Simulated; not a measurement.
# C2H9GaSe at 3 levels of theory: results, times and hardware

C2H9GaSe has 13 atoms, and is taken here with a charge of +1 and with spin multiplicity 2. A run at the PBE0-D4/def2-TZVP level (212 basis functions) needed 23 s, on 2 threads of an AMD EPYC 7R13 (Zen 3). Every run below took under a minute.

Neighbour distances: Ga–Se 2.61 Å, C–Se 1.94 Å, Ga–H 1.58 to 1.59 Å, C–H 1.10 Å. Single points, computed with an electronic-structure code. Settings: def2-TZVP (212 functions); unrestricted; no search from other starts. Each run used 2 threads of an AMD EPYC 7R13 (Zen 3).

| Method | Energy (hartree) | Wall time | Notes |
| --- | --- | --- | --- |
| PBE-D4 | −4406.94563 | 8.5 s | started from an earlier run |
| LC-ωPBE | −4407.07563 | 16 s | started from an earlier run |
| PBE0-D4 | −4407.07006 | 23 s |  |

No ratio to PBE-D4 is drawn for LC-ωPBE or PBE0-D4, because of different settings or a start from an earlier run.

The PBE0-D4 run was launched with `dft run in.yaml --threads 2 --pin off --events-out ev --progress --plain --max-ram 32768MiB --backend cpu`.

Times are wall-clock times, each measured once on a host shared with other jobs, which makes it rough. The times of the program are those of a development build of December 2026. Results belong to these settings; their convergence is not shown here.
